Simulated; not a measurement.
# CFLiO at 2 levels of theory: results, times and hardware

CFLiO has 4 atoms, and is taken here as neutral and with spin multiplicity 1. A run at the r²SCAN-D4/def2-SVP level (51 basis functions) finished in 0.92 s, on 1 thread of an Arm Neoverse V2. Every run below took under ten seconds.

Neighbour distances: C–O 1.14 Å, Li–F 1.59 Å, Li–O 1.85 Å, Li–C 2.25 Å. Single points, run with an electronic-structure code. Hardware for each run: 1 thread of an Arm Neoverse V2.
- r²SCAN-D4 (def2-SVP, 51 functions; no search from other starts): 0.92 s; energy −220.44547 hartree
- HF (STO-3G, 20 functions): 0.10 s; energy −216.60397 hartree

No cost ratio is given, since the runs differ in settings.

The r²SCAN-D4/def2-SVP run was launched with `dft run input.yaml --threads 1 --pin off --max-ram 2610MiB --events-out events.jsonl --progress --plain --runs-dir runs`.

Times are wall-clock times, each measured once on a host shared with other jobs, which makes it rough. The program was a development build of December 2026, and later builds may differ in speed. Unless noted, its times include a search for a lower state from other starts. The results hold for the settings shown, and need not be converged.
